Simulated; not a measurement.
ZrH5O3F at 2 levels of theory: results, times and hardware

ZrH5O3F has 10 atoms, and is taken here as neutral and with spin multiplicity 1. A geometry optimisation at the PBE0-D4/def2-SVP level (112 basis functions) needed 2.6 min, on 2 threads of an Arm Neoverse V2. Every run below took under five minutes.

Neighbour distances at the start: Zr–O 1.91 Å, Zr–H 1.86 Å, F–H 0.93 Å, O–H 0.96 Å. No bond of normal length joins ZrH4O3 and HF, which come within 1.85 Å. Geometry optimisation, computed with an electronic-structure code. Settings: def2-SVP (112 functions); core potential. PBE0-D4 took 2.6 min on 2 threads of an Arm Neoverse V2. Result: energy −375.22520 hartree, dipole 3.28 D.

Neighbour distances at the start: Zr–O 1.92 Å, Zr–H 2.03 Å, F–H 0.90 Å, O–H 0.94 Å. No bond of normal length joins ZrH4O3 and HF, which come within 1.92 Å. Geometry optimisation, run with an electronic-structure code. Settings: def2-SVP (112 functions); core potential. HF took 38 s on 2 threads of an Arm Neoverse V2. Result: energy −373.39699 hartree, dipole 1.14 D.

The PBE0-D4 run was launched with:
    dft run input.yaml --threads 2 --pin off --max-ram 3072MiB --backend cpu --events-out ev --progress --plain --runs-dir out

Times are wall-clock times, each measured once on a host shared with other jobs, which makes it rough. The times of the program are those of a development build of December 2026. Unless noted, its times include a search for a lower state from other starts. Results belong to these settings; their convergence is not shown here.
